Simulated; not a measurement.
# SiSbPNH7 at 11 levels of theory: results, times and hardware

SiSbPNH7 (SMILES [SiH3]P[NH][SbH2]) has 11 atoms, and is taken here as neutral and with spin multiplicity 1. A run at the CCSD(T)/def2-TZVPP level (263 basis functions) took 72 s, on 4 threads of an Intel Xeon 6975P-C (Granite Rapids).

Neighbour distances include: Sb–N 2.04 Å, Si–P 2.25 Å, P–N 1.71 Å, Sb–H 1.71 to 1.72 Å. Single points, computed with an electronic-structure code. Settings: core potential. Each run used 4 threads of an Intel Xeon 6975P-C (Granite Rapids).

| Method | Basis | Energy (hartree) | Correlation energy (hartree) | HOMO–LUMO gap (eV) | Dipole (D) | Wall time | Notes |
| --- | --- | --- | --- | --- | --- | --- | --- |
| LDA | def2-TZVPP (263 functions) | −926.79979 | – | 3.61 | – | 1.0 s |  |
| revPBE-D4 | def2-TZVPP (263 functions) | −930.02059 | – | 3.76 | – | 1.4 s |  |
| B97M-V | def2-TZVPP (263 functions) | −929.91950 | – | 4.16 | – | 5.5 s |  |
| r²SCAN-D4 | def2-TZVPP (263 functions) | −930.09692 | – | 4.13 | 1.35 | 3.1 s | also forces |
| HSE06-D4 | def2-TZVPP (263 functions) | −929.76316 | – | 4.83 | – | 2.6 s |  |
| PBE0-D4 | def2-TZVPP (263 functions) | −929.78258 | – | 5.59 | – | 2.5 s |  |
| ωB97X-V | def2-TZVPP (263 functions) | −929.95245 | – | 9.78 | – | 5.5 s |  |
| PBE-QIDH | def2-TZVPP (263 functions) | −929.39352 | – | – | – | 4.6 s | 15 frozen orbitals |
| MP2 | def2-QZVPP (489 functions) | −928.63626 | −1.12775 | – | – | 16 s | 15 frozen orbitals |
| RPA@PBE | def2-TZVPP (263 functions) | −928.81015 | −1.39327 | – | – | 4.4 s | 15 frozen orbitals |
| CCSD(T) | def2-TZVPP (263 functions) | −928.41341 | −0.92929 | – | – | 72 s | 15 frozen orbitals |

With matching settings and hardware, PBE-QIDH/def2-TZVPP took about 4.6 times as long as LDA/def2-TZVPP, RPA@PBE/def2-TZVPP about 4.4 times and CCSD(T)/def2-TZVPP about 72 times. No ratio to LDA/def2-TZVPP is drawn for r²SCAN-D4/def2-TZVPP or MP2/def2-QZVPP, since the runs differ in settings.

The CCSD(T)/def2-TZVPP run was launched with `dft run in.yaml --threads 4 --pin off --events-out ev --progress --plain --max-ram 10444MiB`.

Times are wall-clock times, each measured once on a host shared with other jobs, which makes it rough. The program was a development build of December 2026, and later builds may differ in speed. Unless noted, its times include a search for a lower state from other starts. Results belong to these settings; their convergence is not shown here.
